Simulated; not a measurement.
# C2H6Cl2Si at 11 levels of theory: results, times and hardware

C2H6Cl2Si (SMILES CC(Cl)[SiH2]Cl) has 11 atoms, and is taken here as neutral and with spin multiplicity 1. A run at the CCSD(T)/def2-TZVPP level (272 basis functions) took 2.8 min, on 4 threads of an Arm Neoverse V2. Every run below took under five minutes.

Neighbour distances include: Si–Cl 2.06 Å, C–Cl 1.80 Å, Si–C 1.88 Å, C–C 1.51 Å. Single points, computed with an electronic-structure code. Each run used 4 threads of an Arm Neoverse V2.

| Method | Basis | Energy (hartree) | Correlation energy (hartree) | HOMO–LUMO gap (eV) | Dipole (D) | Wall time | Notes |
| --- | --- | --- | --- | --- | --- | --- | --- |
| LDA | def2-TZVPP (272 functions) | −1284.94459 | – | 5.80 | – | 1.4 s |  |
| BLYP-D4 | def2-TZVPP (272 functions) | −1289.79993 | – | 5.93 | – | 2.1 s |  |
| B97M-V | def2-TZVPP (272 functions) | −1289.53082 | – | 6.63 | – | 10 s |  |
| r²SCAN-D4 | def2-TZVPP (272 functions) | −1289.70655 | – | 6.50 | 0.99 | 5.5 s | also forces |
| HSE06-D4 | def2-TZVPP (272 functions) | −1289.29907 | – | 7.48 | – | 3.8 s |  |
| PBE0-D4 | def2-TZVPP (272 functions) | −1289.32677 | – | 8.26 | – | 3.6 s |  |
| ωB97X-V | def2-TZVPP (272 functions) | −1289.63942 | – | 12.83 | – | 8.5 s |  |
| PBE-QIDH | def2-TZVPP (272 functions) | −1289.05838 | – | – | – | 6.0 s | 17 frozen orbitals |
| MP2 | def2-QZVPP (504 functions) | −1288.24768 | −0.92312 | – | – | 23 s | 17 frozen orbitals |
| RPA@PBE | def2-TZVPP (272 functions) | −1288.67185 | −1.44591 | – | – | 5.5 s | 17 frozen orbitals |
| CCSD(T) | def2-TZVPP (272 functions) | −1288.24211 | −0.95580 | – | – | 2.8 min | 17 frozen orbitals |

At the same numerical settings on the same kind of machine, PBE-QIDH/def2-TZVPP took about 4.5 times as long as LDA/def2-TZVPP, RPA@PBE/def2-TZVPP about 4.1 times and CCSD(T)/def2-TZVPP about 130 times. No ratio to LDA/def2-TZVPP is drawn for r²SCAN-D4/def2-TZVPP or MP2/def2-QZVPP, since the runs differ in settings.

The CCSD(T)/def2-TZVPP run was launched with `dft run in.yaml --threads 4 --pin off --events-out ev --progress --plain --max-ram 10444MiB`.

Each time is the wall time of a single run on a host shared with other jobs, which makes it rough. The program was a development build of December 2026, and later builds may differ in speed. Unless noted, its times include a search for a lower state from other starts. Results belong to these settings; their convergence is not shown here.
